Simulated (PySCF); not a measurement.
# What mPW1PW91 and B3LYP cost for C5H8BNO2S

C5H8BNO2S (SMILES CCc1ncc(B(O)O)s1) has 18 atoms, and is taken here as neutral and with spin multiplicity 1. A run at the B3LYP/def2-SVP level (184 basis functions) needed 12 s in PySCF, on 1 thread of an AMD EPYC 7R13 (Zen 3).

Neighbour distances include: C–S 1.74 to 1.75 Å, C–N 1.28 to 1.35 Å, B–O 1.35 Å, C–C 1.37 to 1.53 Å. NMR calculation, run with PySCF 2.14.0 (with in-house routines). Settings: 6-31G* (160 functions); density fitting. mPW1PW91 took 19 s on 1 thread of an AMD EPYC 7R13 (Zen 3). Result: mean C shielding 97.2 ppm, mean H shielding 29.20 ppm, HOMO–LUMO gap 5.98 eV.

The geometry is the same as above. Single point, run with PySCF 2.14.0 (with in-house routines). Settings: def2-SVP (184 functions); density fitting. B3LYP took 12 s on 1 thread of an AMD EPYC 7R13 (Zen 3). Result: energy −823.28837 hartree, HOMO–LUMO gap 5.59 eV, dipole 2.56 D.

Each time is the wall time of a single run on a shared host, where other jobs can slow it. Results belong to these settings; their convergence is not shown here.
